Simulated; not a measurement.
# What B97M-V and PBE0 cost for C2H6OSW

C2H6OSW has 11 atoms, and is taken here with a charge of −1 and with spin multiplicity 2. A run at the PBE0/def2-TZVPD level (257 basis functions) took 14 s, on 2 threads of an Intel Xeon Platinum 8488C (Sapphire Rapids). Every run below took under five minutes.

Neighbour distances: W–S 2.14 Å, W–O 1.70 Å, W–C 2.10 Å, C–H 1.10 to 1.11 Å. Single point, computed with an electronic-structure code. Settings: def2-TZVPD (257 functions); unrestricted; no search from other starts; core potential. PBE0 took 14 s on 2 threads of an Intel Xeon Platinum 8488C (Sapphire Rapids). Result: energy −620.23487 hartree.

Another geometry was used too. Neighbour distances: W–S 2.13 Å, W–O 1.69 Å, W–C 2.10 Å, C–H 1.09 to 1.10 Å. Single point with forces, run with an electronic-structure code. Settings: x2c-TZVPPall (316 functions); unrestricted. B97M-V took 74 s on 4 threads of an Arm Neoverse V2. Result: energy −16697.38748 hartree.

The PBE0/def2-TZVPD run was launched with `dft run input.yaml --threads 2 --pin off --max-ram 5220MiB --events-out events.jsonl --progress --plain --runs-dir runs`.

Each time is the wall time of a single run on a host shared with other jobs, which makes it rough. The program was a development build of December 2026, and later builds may differ in speed. Unless noted, its times include a search for a lower state from other starts. Results belong to these settings; their convergence is not shown here.
